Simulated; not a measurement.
# Timings for C3H7B2F2N: r²SCAN, CCSD(T) and more

C3H7B2F2N (SMILES NBCC=CB(F)F) has 15 atoms, and is taken here as neutral and with spin multiplicity 1. A run at the CCSD(T)/def2-SVP level (147 basis functions) needed 34 s, on 4 threads of an Arm Neoverse V2. Every run below took under a minute.

Neighbour distances include: B–F 1.34 Å, C–C 1.37 to 1.49 Å, B–N 1.39 Å, B–C 1.54 to 1.60 Å. Single points, computed with an electronic-structure code. Each run used 4 threads of an Arm Neoverse V2.

| Method | Basis | Energy (hartree) | Correlation energy (hartree) | Wall time | Notes |
| --- | --- | --- | --- | --- | --- |
| MP2 | def2-TZVPP (346 functions) | −422.11219 | −1.39238 | 7.2 s | 8 frozen orbitals |
| CCSD(T) | def2-SVP (147 functions) | −421.42044 | −1.19552 | 34 s | 8 frozen orbitals |

No cost ratio is given, since the runs differ in settings.

Another geometry was used too. Neighbour distances include: B–F 1.33 Å, C–C 1.34 to 1.48 Å, B–N 1.38 Å, B–C 1.53 to 1.61 Å. Single point, computed with an electronic-structure code. Settings: def2-SVP (147 functions); no search from other starts. r²SCAN-D4 took 1.5 s on 4 threads of an Arm Neoverse V2. Result: energy −422.29485 hartree.

The CCSD(T)/def2-SVP run was launched with `dft run input.yaml --threads 4 --pin off --max-ram 7830MiB --events-out events.jsonl --progress --plain --runs-dir runs`.

Times are wall-clock times, each measured once on a shared host, where other jobs can slow it. The program was a development build of December 2026, and later builds may differ in speed. Unless noted, its times include a search for a lower state from other starts. Results belong to these settings; their convergence is not shown here.
